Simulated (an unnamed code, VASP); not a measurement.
# NaSi16O32: results and run times by method

The system is a supercell of composition NaSi16O32. A run at the HSE06 level (49 atoms, 1×1×1 k mesh) took 64 s in the unnamed code, on 8 threads of an Arm Neoverse V1, building on an earlier run.

Cell: 49 atoms, edges of 10.098 Å, angles of 119.6°, 119.6° and 90.7°, 14.95 Å³ per atom. Single points with forces, computed with the unnamed code. Settings: spin-polarised; total moment held. Each one ran with 8 threads of an Arm Neoverse V1.

| Method | Basis | k mesh | Gap (eV) | Largest force (eV/Å) | Net moment (μB) | Wall time | Notes |
| --- | --- | --- | --- | --- | --- | --- | --- |
| PBE | PAW (an earlier set), 420 eV | 2×2×2 shifted | none | 0.141 | 1.00 | 46 s | started from an earlier run; also populations, field gradients and analysis of states |
| r²SCAN | PAW (an earlier set), 500 eV | 1×1×1 | 0.10 | 0.310 | 1.00 | 15 s |  |
| HSE06 | PAW (an earlier set), 420 eV | 1×1×1 | 0.29 | 0.359 | 1.00 | 64 s | started from an earlier run; also populations, field gradients and analysis of states |

No ratio to PBE is drawn for r²SCAN or HSE06, since the runs differ in settings. At one k point in this cell, the results of HSE06 may be off.

The cell is the same as above. Single points with forces, stress and populations, run with VASP 6.6.1. Settings: a 1×1×1 k mesh; spin-polarised; total moment held.

| Method | Basis | Pressure (GPa) | Largest force (eV/Å) | Net moment (μB) | Hardware | Notes |
| --- | --- | --- | --- | --- | --- | --- |
| r²SCAN | PAW (Na_pv, O, Si), 580 eV | −4.6 | 0.315 | 1.00 | 1 MPI rank, Intel Xeon 6975P-C (Granite Rapids) | also fields on a grid |
| HSE06 | PAW (Na_pv, O, Si), 520 eV | −4.8 | 0.379 | 1.00 | 1 × NVIDIA H100 + 4 MPI ranks, AMD EPYC 7R13 (Zen 3) | PRECFOCK = Fast; also field gradients |

The HSE06 (unnamed code) run was launched with `dft run input.yaml --threads 8 --pin off --max-ram 18841MiB --backend cpu --events-out ev --progress --plain --runs-dir out`.

Each time is the wall time of a single run on a shared host, where other jobs can slow it. The unnamed code was a development build of December 2026, and later builds may differ in speed. With spin, its times can include a search for a lower state. Gaps lie between the cell's highest filled and lowest empty level on the k mesh. The 1×1×1 mesh is coarse, and a denser one would cost more. Results belong to these settings; their convergence is not shown here.
